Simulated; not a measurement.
# The cost of calculations on C36H26O12S6

C36H26O12S6 (SMILES c1sc(-c2sc(-c3sc(-c4sc(-c5sc(-c6scc7c6OCCO7)c6c5OCCO6)c5c4OCCO5)c4c3OCCO4)c3c2OCCO3)c2c1OCCO2) has 80 atoms, and is taken here as neutral and with spin multiplicity 1. A run at the MP2/def2-SVP level (910 basis functions) took 29 s, on one NVIDIA H100 GPU and 11 threads of an AMD EPYC 7R13 (Zen 3), building on an earlier run. Every run below took under a minute.

Neighbour distances: C–S 1.74 to 1.76 Å, C–O 1.37 to 1.43 Å, C–C 1.38 to 1.53 Å, C–H 1.09 to 1.12 Å. Single points, run with an electronic-structure code. Settings: no search from other starts. Each run used one NVIDIA H100 GPU and 11 threads of an AMD EPYC 7R13 (Zen 3).

| Method | Basis | Energy (hartree) | Correlation energy (hartree) | HOMO–LUMO gap (eV) | Dipole (D) | Wall time | Notes |
| --- | --- | --- | --- | --- | --- | --- | --- |
| PBE-D4 | def2-TZVP (1866 functions) | −4676.63305 | – | 1.50 | 3.85 | 12 s | density fitting; started from an earlier run; also forces |
| r²SCAN-D4 | def2-TZVP (1866 functions) | −4678.83304 | – | 1.61 | – | 11 s | density fitting; started from an earlier run |
| HF | 6-31G (562 functions) | −4660.25522 | – | 6.97 | – | 5.5 s | density fitting |
| B3LYP-D4 | 6-31G (562 functions) | −4678.37554 | – | 2.48 | – | 5.5 s | density fitting |
| PBE0-D4 | def2-TZVP (1866 functions) | −4676.85764 | – | 2.72 | 3.90 | 17 s | density fitting; started from an earlier run; also forces |
| r²SCANh-D4 | def2-TZVP (1866 functions) | −4678.68451 | – | 2.07 | – | 18 s | density fitting; started from an earlier run |
| MP2 | def2-SVP (910 functions) | −4666.85305 | −7.70326 | – | – | 29 s | 78 frozen orbitals; started from an earlier run |

No ratio to PBE-D4/def2-TZVP is drawn for the higher levels, because of different settings or a start from an earlier run.

The MP2/def2-SVP run was launched with `dft run in.yaml --threads 11 --pin off --events-out ev --progress --plain --max-ram 174080MiB --backend cuda --devices 0, --max-vram 75GiB`.

Each time is the wall time of a single run on a host shared with other jobs, which makes it rough. The program was a development build of December 2026, and later builds may differ in speed. Results belong to these settings; their convergence is not shown here.
